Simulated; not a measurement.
# The cost of calculations on C5H5NOS

C5H5NOS (SMILES CC1=CC(O)=NC1=S) has 13 atoms, and is taken here as neutral and with spin multiplicity 1. A run at the CCSD(T)/def2-SVP level (141 basis functions) needed 63 s, on 2 threads of an Arm Neoverse V1. Every run below took under five minutes.

Neighbour distances include: C–S 1.64 Å, C–O 1.32 Å, C–N 1.30 to 1.39 Å, C–C 1.35 to 1.52 Å. Single points, run with an electronic-structure code. Hardware for each run: 2 threads of an Arm Neoverse V1.
- MP2 (def2-TZVPP, 329 functions; 12 frozen orbitals): 23 s; energy −720.58439 hartree, correlation energy −1.38553 hartree
- CCSD(T) (def2-SVP, 141 functions; 12 frozen orbitals): 63 s; energy −719.90635 hartree, correlation energy −1.21426 hartree

No ratio is drawn from the two times, since the runs differ in settings.

Another geometry was used too. Neighbour distances include: C–S 1.63 Å, C–O 1.31 Å, C–N 1.30 to 1.37 Å, C–C 1.34 to 1.49 Å. Single point, computed with an electronic-structure code. Settings: def2-SVP (141 functions); no search from other starts. r²SCAN-D4 took 3.6 s on 2 threads of an Arm Neoverse V1. Result: energy −721.11764 hartree, HOMO–LUMO gap 1.52 eV.

The CCSD(T)/def2-SVP run was launched with `dft run input.yaml --threads 2 --pin off --max-ram 5220MiB --events-out events.jsonl --progress --plain --runs-dir runs`.

Each time is the wall time of a single run on a host shared with other jobs, which makes it rough. The program was a development build of December 2026, and later builds may differ in speed. Unless noted, its times include a search for a lower state from other starts. Results belong to these settings; their convergence is not shown here.
